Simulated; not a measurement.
# What PBE and HSE06 cost for AgCu2PS4

The system is a crystal of composition AgCu2PS4. A run at the HSE06 level (16 atoms, 2×2×2 k mesh) finished in 57 s, on one NVIDIA H100 GPU and 2 threads of an AMD EPYC 7R13 (Zen 3).

Cell: 16 atoms, space group Pmn2_1, edges of 7.634, 6.267 and 6.176 Å, angles of 90°, 18.47 Å³ per atom. Single points with forces, stress and bands on a path, computed with an electronic-structure code. Settings: no spin polarisation. Each one ran with one NVIDIA H100 GPU and 2 threads of an AMD EPYC 7R13 (Zen 3).

| Method | Basis | k mesh | Gap (eV) | Pressure (GPa) | Largest force (eV/Å) | Wall time | Notes |
| --- | --- | --- | --- | --- | --- | --- | --- |
| PBE | PAW, 420 eV | 4×4×4 | 1.13 | 2.1 | 0.228 | 8.6 s |  |
| r²SCAN | PAW, 500 eV | 4×4×4 | 1.52 | 0.0 | 0.005 | 11 s |  |
| HSE06 | PAW, 420 eV | 2×2×2 | 2.43 | 1.1 | 0.499 | 57 s | also fields on a grid |
| PBE0 | PAW, 420 eV | 2×2×2 | 3.15 | 1.0 | 0.520 | 55 s |  |

No ratio to PBE is drawn for r²SCAN, HSE06 or PBE0, since the runs differ in settings.

Starting cell: 16 atoms, space group Pmn2_1, edges of 7.674, 6.345 and 6.223 Å, angles of 90°, 18.94 Å³ per atom. Relaxation of cell and atoms, computed with an electronic-structure code. Further output: fields on a grid. Settings: plane waves to 500 eV with PAW; a 4×4×4 k mesh; no spin polarisation. r²SCAN took 25 s on one NVIDIA H100 GPU and 2 threads of an AMD EPYC 7R13 (Zen 3). Result: relaxed volume 18.47 Å³/atom, gap 1.52 eV.

Times are wall-clock times, each measured once on a host shared with other jobs, which makes it rough. Other jobs may have used the GPU too. The times of the program are those of a development build of December 2026. Gaps are read on the k mesh, which can miss the band edges. Results belong to these settings; their convergence is not shown here.
